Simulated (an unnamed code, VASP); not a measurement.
# Timings for Ca2ZrSe4: r²SCAN

The system is a crystal of composition Ca2ZrSe4. A relaxation of cell and atoms at the r²SCAN+rVV10 level (7 atoms, 6×6×6 k mesh) took 2.5 h in VASP, with 1 MPI rank on an Intel Xeon (Emerald Rapids).

Starting cell: 7 atoms, space group I-4, edges of 7.656 Å, angles of 132.8°, 132.8° and 69°, 33.92 Å³ per atom. Relaxation of cell and atoms, computed with VASP 6.6.1. Settings: plane waves to 550 eV with PAW (Ca_sv, Se, Zr_sv); a 6×6×6 k mesh; no spin polarisation. r²SCAN+rVV10 took 2.5 h with 1 MPI rank on an Intel Xeon (Emerald Rapids). Result: relaxed volume 34.48 Å³/atom, gap 2.96 eV.

The time of r²SCAN+rVV10 includes a first relaxation with PBE, which took 50 min.

Starting cell: 7 atoms, space group P1, edges of 7.651, 7.674 and 7.670 Å, angles of 132.3°, 133.6° and 69.4°, 33.72 Å³ per atom. Relaxation of cell and atoms, computed with the unnamed code. Further output: fields on a grid. Settings: plane waves to 420 eV with PAW; a 4×4×4 k mesh; no spin polarisation; PBEsol. Result: relaxed volume 33.97 Å³/atom, gap 2.57 eV.

Each step of the r²SCAN+rVV10 run was launched with `mpirun -np 1 vasp_std > vasp.out`.

Each time is the wall time of a single run on a shared host, where other jobs can slow it. The unnamed code was a development build of December 2026. Gaps are read on the k mesh, which can miss the band edges. Results belong to these settings; their convergence is not shown here.
